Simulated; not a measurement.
# What PBE and B3LYP cost for AlSi2H8O2Cl

AlSi2H8O2Cl has 14 atoms, and is taken here as neutral and with spin multiplicity 1. A geometry optimisation at the B3LYP-D4/6-31G* level (122 basis functions) needed 63 s, on 4 threads of an Arm Neoverse V1. Every run below took under five minutes.

Neighbour distances at the start include: Al–Cl 2.10 Å, Si–O 1.66 Å, Al–O 1.68 to 1.74 Å, Si–H 1.49 to 1.50 Å. No bond of normal length joins AlSi2H6O2Cl and H2, which come within 2.22 Å. Geometry optimisation, run with an electronic-structure code. Settings: 6-31G* (122 functions). B3LYP-D4 took 63 s on 4 threads of an Arm Neoverse V1. Result: energy −1437.12480 hartree, dipole 1.20 D.

Neighbour distances at the start include: Al–Cl 2.10 Å, Si–O 1.66 Å, Al–O 1.70 to 1.75 Å, Si–H 1.50 Å. No bond of normal length joins AlSi2H6O2Cl and H2, which come within 2.22 Å. Geometry optimisation, computed with an electronic-structure code. Settings: 6-31G* (122 functions). PBE took 53 s on 4 threads of an Arm Neoverse N1. Result: energy −1436.20164 hartree, dipole 1.34 D.

The B3LYP-D4 run was launched with `dft run input.yaml --threads 4 --pin off --max-ram 5120MiB --backend cpu --events-out ev --progress --plain --runs-dir out`.

Each time is the wall time of a single run on a shared host, where other jobs can slow it. The program was a development build of December 2026, and later builds may differ in speed. Unless noted, its times include a search for a lower state from other starts. Results belong to these settings; their convergence is not shown here.
